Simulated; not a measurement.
# Timings for C5H6BFO2: r²SCAN, CCSD(T) and more

C5H6BFO2 (SMILES CC#CB1OCC(F)O1) has 15 atoms, and is taken here as neutral and with spin multiplicity 1. A run at the CCSD(T)/def2-SVP level (156 basis functions) took 63 s, on 4 threads of an Arm Neoverse V1. Every run below took under five minutes.

Neighbour distances include: C–F 1.38 Å, C–O 1.39 to 1.42 Å, B–O 1.37 to 1.39 Å, C–C 1.22 to 1.53 Å. Single points, run with an electronic-structure code. Each run used 4 threads of an Arm Neoverse V1.

| Method | Basis | Energy (hartree) | Correlation energy (hartree) | Wall time | Notes |
| --- | --- | --- | --- | --- | --- |
| MP2 | def2-TZVPP (363 functions) | −468.52459 | −1.59137 | 12 s | 9 frozen orbitals |
| CCSD(T) | def2-SVP (156 functions) | −467.75083 | −1.36566 | 63 s | 9 frozen orbitals |

No ratio is drawn from the two times, since the runs differ in settings.

Another geometry was used too. Neighbour distances include: C–F 1.38 Å, C–O 1.37 to 1.41 Å, B–O 1.36 to 1.39 Å, C–C 1.21 to 1.55 Å. Single point, run with an electronic-structure code. Settings: def2-SVP (156 functions); no search from other starts. r²SCAN-D4 took 2.4 s on 4 threads of an Arm Neoverse V1. Result: energy −468.73127 hartree.

The CCSD(T)/def2-SVP run was launched with `dft run input.yaml --threads 4 --pin off --max-ram 7830MiB --events-out events.jsonl --progress --plain --runs-dir runs`.

Times are wall-clock times, each measured once on a host shared with other jobs, which makes it rough. The program was a development build of December 2026, and later builds may differ in speed. Unless noted, its times include a search for a lower state from other starts. Results belong to these settings; their convergence is not shown here.
